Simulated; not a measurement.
# CHF2Si at 6 levels of theory: results, times and hardware

CHF2Si (SMILES FC(F)=[SiH-]) has 5 atoms, and is taken here with a charge of −1 and with spin multiplicity 1. A run at the CCSD(T)/def2-TZVPPD level (182 basis functions) took 72 s, on 2 threads of an Arm Neoverse V1. Every run below took under five minutes.

Neighbour distances: Si–C 1.77 Å, C–F 1.36 to 1.37 Å, Si–H 1.54 Å. Single points, run with an electronic-structure code. Settings: def2-TZVPPD (182 functions). Hardware for each run: 2 threads of an Arm Neoverse V1.
- PBE-D4: 2.6 s; energy −527.59543 hartree
- r²SCAN-D4: 4.6 s; energy −527.83802 hartree
- B3LYP-D4: 4.0 s; energy −527.99604 hartree
- PBE0-D4: 3.9 s; energy −527.61074 hartree, HOMO–LUMO gap 4.56 eV
- ωB97M-V: 11 s; energy −527.88693 hartree
- CCSD(T) (8 frozen orbitals): 72 s; energy −527.14085 hartree, correlation energy −0.84172 hartree

With matching settings and hardware, r²SCAN-D4 took about 1.8 times as long as PBE-D4, ωB97M-V about 4.2 times and CCSD(T) about 27 times.

The CCSD(T) run was launched with `dft run in.yaml --threads 2 --pin off --events-out ev --progress --plain --max-ram 4352MiB`.

Times are wall-clock times, each measured once on a shared host, where other jobs can slow it. The program was a development build of December 2026, and later builds may differ in speed. Unless noted, its times include a search for a lower state from other starts. The results hold for the settings shown, and need not be converged.
